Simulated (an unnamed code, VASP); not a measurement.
# MoSeS at 2 levels of theory: results, times and hardware

The system is a crystal of composition MoSeS. A relaxation of cell and atoms at the r²SCAN+rVV10 level (6 atoms, 6×6×4 k mesh) finished in 58 min in VASP, with 1 MPI rank on an Intel Xeon.

Starting cell: 6 atoms, space group P4/nmm, edges of 3.960, 3.960 and 6.543 Å, angles of 90°, 17.10 Å³ per atom. Relaxation of cell and atoms, run with VASP 6.6.1. Settings: plane waves to 550 eV with PAW (Mo_sv, S, Se); a 6×6×4 k mesh; no spin polarisation. r²SCAN+rVV10 took 58 min with 1 MPI rank on an Intel Xeon. Result: relaxed volume 17.83 Å³/atom, no gap.

The time of r²SCAN+rVV10 includes a first relaxation with PBE, which took 6.1 min.

Starting cell: 6 atoms, space group P4/nmm, edges of 4.135, 4.135 and 7.298 Å, angles of 90°, 20.79 Å³ per atom. Relaxation of cell and atoms, computed with the unnamed code. Settings: plane waves to 420 eV with PAW; a 6×6×4 k mesh; no spin polarisation; PBEsol. Result: relaxed volume 16.66 Å³/atom, no gap.

Each step of the r²SCAN+rVV10 run was launched with `mpirun -np 1 vasp_std > vasp.out`.

Each time is the wall time of a single run on a shared host, where other jobs can slow it. The unnamed code was a development build of December 2026. Results belong to these settings; their convergence is not shown here.
